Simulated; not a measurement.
# Timings for Si2N2HF: r²SCAN and PBE0

Si2N2HF (SMILES N=[Si](F)N=[Si]) has 6 atoms, and is taken here as neutral and with spin multiplicity 3, which need not be its ground state. A run at the PBE0/def2-TZVPD level (209 basis functions) needed 48 s, on 2 threads of an Arm Neoverse V2.

Neighbour distances: Si–F 1.61 Å, Si–N 1.58 to 1.67 Å, N–H 1.01 Å. Single point, run with an electronic-structure code. Settings: def2-TZVPD (209 functions); unrestricted. PBE0 took 48 s on 2 threads of an Arm Neoverse V2. Result: energy −788.50719 hartree.

Another geometry was used too. Neighbour distances: Si–F 1.62 Å, Si–N 1.61 to 1.68 Å, N–H 1.01 Å. Single point, run with an electronic-structure code. Settings: def2-SVP (83 functions); unrestricted; no search from other starts. r²SCAN-D4 took 4.8 s on 2 threads of an Arm Neoverse V2. Result: energy −788.35589 hartree.

The PBE0/def2-TZVPD run was launched with `dft run input.yaml --threads 2 --pin off --max-ram 4350MiB --events-out events.jsonl --progress --plain --runs-dir runs`.

Each time is the wall time of a single run on a host shared with other jobs, which makes it rough. The times of the program are those of a development build of December 2026. Unless noted, its times include a search for a lower state from other starts. The results hold for the settings shown, and need not be converged.
